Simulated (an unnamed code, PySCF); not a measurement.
# SF5: results and run times by method

SF5 has 6 atoms, and is taken here with a charge of −1 and with spin multiplicity 1.

Neighbour distances at the start: S–F 1.56 to 1.60 Å. Geometry optimisations, computed with the unnamed code. Settings: def2-TZVPD (246 functions).

| Method | Energy (hartree) | Correlation energy (hartree) | Wall time | Hardware | Notes |
| --- | --- | --- | --- | --- | --- |
| LDA | −893.22332 | – | 12 s | 4 threads, Intel Xeon Platinum 8488C (Sapphire Rapids) |  |
| PBE | −897.09302 | – | 11 s | 4 threads, Intel Xeon 6975P-C (Granite Rapids) |  |
| r²SCAN | −897.48262 | – | 23 s | 4 threads, Intel Xeon 6975P-C (Granite Rapids) |  |
| HF | −894.92179 | – | 25 s | 4 threads, Intel Xeon Platinum 8375C (Ice Lake) |  |
| B3LYP | −897.71631 | – | 34 s | 4 threads, Intel Xeon Platinum 8488C (Sapphire Rapids) |  |
| PBE0 | −897.08696 | – | 37 s | 4 threads, Intel Xeon Platinum 8259CL (Cascade Lake) |  |
| ωB97X-V | −897.46384 | – | 50 s | 4 threads, Intel Xeon Platinum 8488C (Sapphire Rapids) |  |
| B2PLYP | −897.31495 | – | 81 s | 4 threads, Intel Xeon 6975P-C (Granite Rapids) | 10 frozen orbitals |
| MP2 | −896.43571 | −1.52046 | 55 s | 4 threads, Intel Xeon 6975P-C (Granite Rapids) | 10 frozen orbitals |

No ratio to PBE is drawn for the higher levels, because of different hardware or possibly different numbers of steps.

Another geometry was used too. Neighbour distances: S–F 1.60 to 1.73 Å. Single points, run with PySCF 2.14.0. Settings: density fitting. Each one ran with 2 threads of an AMD EPYC 9R45 (Zen 5).

| Method | Basis | Energy (hartree) | Correlation energy (hartree) | HOMO–LUMO gap (eV) | Notes |
| --- | --- | --- | --- | --- | --- |
| PBE-D4 | def2-TZVPPD (251 functions) | −897.09434 | – | 5.02 |  |
| r²SCAN-D4 | def2-TZVPPD (251 functions) | −897.48356 | – | 5.65 |  |
| ωB97M-V | def2-TZVPPD (251 functions) | −897.56774 | – | 9.37 |  |
| B2PLYP | def2-TZVPPD (251 functions) | −897.31533 | – | – | 10 frozen orbitals |
| MP2 | def2-TZVPPD (251 functions) | −896.43758 | −1.52191 | – | 10 frozen orbitals |
| CCSD(T) | def2-SVPD (142 functions) | −895.38629 | −1.23563 | – | 10 frozen orbitals |

The CCSD(T)/def2-SVPD run was launched with `python input.py`.

Times are wall-clock times, each measured once on a shared host, where other jobs can slow it. The times of the unnamed code are those of a development build of December 2026. Unless noted, its times include a search for a lower state from other starts. The results hold for the settings shown, and need not be converged.
